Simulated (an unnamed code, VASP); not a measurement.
# Timings for Cd2SeS: PBE, G₀W₀@PBE and more

The system is a crystal of composition Cd2SeS. A run at the G₀W₀@PBE level (4 atoms, 4×4×2 k mesh) took 23 min in the unnamed code, on 2 threads of an Arm Neoverse V1.

Cell: 4 atoms, space group P-4m2, edges of 4.248, 4.248 and 6.001 Å, angles of 90°, 27.07 Å³ per atom. Single points, run with the unnamed code. Settings: no spin polarisation.

| Method | Basis | k mesh | Gap (eV) | Pressure (GPa) | Largest force (eV/Å) | Wall time | Hardware | Notes |
| --- | --- | --- | --- | --- | --- | --- | --- | --- |
| PBE | PAW, 420 eV | 6×6×4 | 0.77 | 1.4 | 0.013 | 14 s | 2 threads, Arm Neoverse V1 | also forces, stress and bands on a path |
| r²SCAN | PAW, 500 eV | 6×6×4 | 1.23 | 0.0 | 0.000 | 16 s | 2 threads, Arm Neoverse V1 | also forces, stress and bands on a path |
| HSE06 | PAW, 420 eV | 4×4×2 | 1.73 | 0.3 | 0.010 | 35 s | 4 threads, Arm Neoverse V1 | also forces, stress and bands on a path |
| PBE0 | PAW, 420 eV | 4×4×4 | 2.37 | 0.2 | 0.008 | 2.1 min | 2 threads, Arm Neoverse V1 | also forces, stress and bands on a path |
| G₀W₀@HSE06 | PAW, 420 eV | 4×4×2 | 2.02 | – | – | 10 min | 2 threads, Arm Neoverse V1 | 407 empty bands; screening to 140 eV; contour deformation |
| G₀W₀@LDA | PAW, 420 eV | 4×4×2 | 1.19 | – | – | 6.2 min | 2 threads, Arm Neoverse V1 | 407 empty bands; screening to 140 eV; contour deformation |
| G₀W₀@PBE | PAW, 420 eV | 4×4×2 | 1.35 | – | – | 23 min | 2 threads, Arm Neoverse V1 | 748 empty bands; screening to 210 eV; contour deformation |
| G₀W₀@PBE | PAW, 420 eV | 4×4×2 | 1.35 | – | – | 47 s | 1 × NVIDIA H100 + 2 threads, AMD EPYC 7R13 (Zen 3) | 1151 empty bands; screening to 260 eV; contour deformation |

No ratio to PBE is drawn for the higher levels, since the runs differ in hardware or settings. The 2.02 eV of G₀W₀@HSE06 is a quasiparticle gap; its starting point has 1.73 eV.

The cell is the same as above. Single points, run with VASP 6.6.1. Settings: a 4×4×2 k mesh; no spin polarisation.

| Method | Basis | Gap (eV) | Pressure (GPa) | Largest force (eV/Å) | Hardware | Notes |
| --- | --- | --- | --- | --- | --- | --- |
| PBE | PAW (Cd, S, Se), 500 eV | 0.76 | 1.8 | 0.010 | 1 MPI rank, Intel Xeon | also forces and stress |
| r²SCAN | PAW (Cd, S, Se), 550 eV | 1.22 | 0.3 | 0.005 | 1 MPI rank, Intel Xeon | also forces and stress |
| HSE06 | PAW (Cd, S, Se), 400 eV | 1.74 | 0.1 | 0.017 | 1 MPI rank, AMD EPYC (Zen 5) | also forces and stress |
| G₀W₀@PBE | PAW (Cd_GW, S_GW, Se_GW), 500 eV | 1.43 | – | – | 1 MPI rank, AMD EPYC (Zen 5) | 425 bands; screening to 140 eV; PRECFOCK = Fast |

The 1.43 eV of G₀W₀@PBE is a quasiparticle gap; its starting point has 0.76 eV.

Starting cell: 4 atoms, space group P-4m2, edges of 4.211, 4.211 and 5.947 Å, angles of 90°, 26.36 Å³ per atom. Relaxation of cell and atoms, computed with VASP 6.6.1. Settings: plane waves to 550 eV with PAW (Cd, S, Se); a 6×6×4 k mesh; no spin polarisation. r²SCAN+rVV10 result: relaxed volume 26.83 Å³/atom, gap 1.19 eV.

The G₀W₀@PBE (unnamed code, CPU) run was launched with `dft run input.yaml --threads 2 --pin off --max-ram 3686MiB --backend cpu --events-out ev --progress --plain --runs-dir out`.

Times are wall-clock times, each measured once on a shared host, where other jobs can slow it. Other jobs may have used the GPU too. The unnamed code was a development build of December 2026, and later builds may differ in speed. Gaps are read on the k mesh, which can miss the band edges. The results hold for the settings shown, and need not be converged.
